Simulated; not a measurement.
Timings for C26H18F6: PBE and PBE0

C26H18F6 (SMILES FC(F)(F)C=Cc1ccc(C=Cc2ccc(C=Cc3ccc(C(F)(F)F)cc3)cc2)cc1) has 50 atoms, and is taken here as neutral and with spin multiplicity 3, which need not be its ground state. A run at the PBE0-D4/def2-TZVP level (1100 basis functions) took 30 s, on one NVIDIA H100 GPU and 2 threads of an AMD EPYC 7R13 (Zen 3). Every run below took under a minute.

Neighbour distances: C–F 1.35 to 1.36 Å, C–C 1.35 to 1.51 Å, C–H 1.10 Å. Single points, run with an electronic-structure code. Settings: def2-TZVP (1100 functions); unrestricted; no search from other starts; density fitting. Each run used one NVIDIA H100 GPU and 2 threads of an AMD EPYC 7R13 (Zen 3).

Method   Energy (hartree)  Wall time  Notes
PBE-D4   −1599.45032       16 s       started from an earlier run
PBE0-D4  −1599.50320       30 s

No ratio is drawn from the two times, since the runs differ in settings.

The PBE0-D4 run was launched with:
    dft run in.yaml --threads 2 --pin off --events-out ev --progress --plain --max-ram 32768MiB --backend cuda --devices 0, --max-vram 18GiB

Times are wall-clock times, each measured once on a shared host, where other jobs can slow it. Other jobs may have used the GPU too. The times of the program are those of a development build of December 2026. The results hold for the settings shown, and need not be converged.
